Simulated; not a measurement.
# How long does B3LYP take for CH9PSi?

CH9PSi has 12 atoms, and is taken here as neutral and with spin multiplicity 1. A geometry optimisation at the B3LYP/6-31G* level (71 basis functions) needed 76 s, on 1 thread of an Arm Neoverse V1. Every run below took under five minutes.

Neighbour distances at the start include: Si–P 2.21 Å, Si–C 1.89 Å, P–H 1.42 to 1.43 Å, Si–H 1.49 Å. No bond of normal length joins CH7PSi and H2, which come within 2.27 Å. Geometry optimisation, run with an electronic-structure code. Settings: 6-31G* (71 functions). B3LYP took 76 s on 1 thread of an Arm Neoverse V1. Result: energy −674.34756 hartree, dipole 1.19 D.

Neighbour distances at the start include: Si–P 2.21 Å, Si–C 1.90 Å, P–H 1.43 to 1.44 Å, Si–H 1.50 to 1.51 Å. No bond of normal length joins CH7PSi and H2, which come within 2.21 Å. Geometry optimisation, run with an electronic-structure code. Settings: 6-31G* (71 functions). PBE-D4 took 36 s on 1 thread of an Arm Neoverse V2. Result: energy −673.91744 hartree, dipole 1.20 D.

The B3LYP run was launched with `dft run input.yaml --threads 1 --pin off --max-ram 2048MiB --backend cpu --events-out ev --progress --plain --runs-dir out`.

Each time is the wall time of a single run on a shared host, where other jobs can slow it. The times of the program are those of a development build of December 2026. Unless noted, its times include a search for a lower state from other starts. Results belong to these settings; their convergence is not shown here.
